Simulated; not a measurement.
# C6H16O4Si at 10 levels of theory: results, times and hardware

C6H16O4Si has 27 atoms, and is taken here as neutral and with spin multiplicity 1. A run at the CCSD(T)/def2-TZVP level (428 basis functions) needed 29 s, on one NVIDIA H100 GPU and 4 threads of an AMD EPYC 7R13 (Zen 3). Every run below took under a minute.

Neighbour distances include: Si–O 1.64 to 1.65 Å, C–O 1.41 Å, C–C 1.51 Å, O–H 0.96 Å. Single points, run with an electronic-structure code. Hardware for each run: one NVIDIA H100 GPU and 4 threads of an AMD EPYC 7R13 (Zen 3).

| Method | Basis | Energy (hartree) | Dipole (D) | Wall time | Notes |
| --- | --- | --- | --- | --- | --- |
| LDA | def2-TZVPP | −823.54492 | 0.45 | 2.9 s | also forces |
| PBE-D4 | def2-TZVPP | −828.30384 | 0.42 | 3.2 s | also forces |
| B97M-V | def2-TZVPP | −828.93601 | 0.43 | 5.3 s | also forces |
| r²SCAN-D4 | def2-TZVPP | −828.78051 | 0.46 | 3.6 s | also forces |
| B3LYP-D4 | def2-TZVPP | −829.16350 | 0.46 | 3.4 s | also forces |
| PBE0-D4 | def2-TZVPP | −828.37400 | 0.46 | 3.5 s | also forces |
| ωB97M-V | def2-TZVPP | −828.85725 | 0.47 | 5.3 s | also forces |
| PBE-QIDH | def2-TZVPP | −828.20581 | – | 4.1 s |  |
| MP2 | def2-TZVPP | −827.45924 | – | 3.2 s |  |
| CCSD(T) | def2-TZVP (428 functions) | −827.57258 | – | 29 s |  |

No ratio to PBE-D4/def2-TZVPP is drawn for the higher levels, because of different settings or a GPU on a shared host.

Each time is the wall time of a single run on a shared host, where other jobs can slow it. Other jobs may have used the GPU too. The times of the program are those of a development build of December 2026. Unless noted, its times include a search for a lower state from other starts. The results hold for the settings shown, and need not be converged.
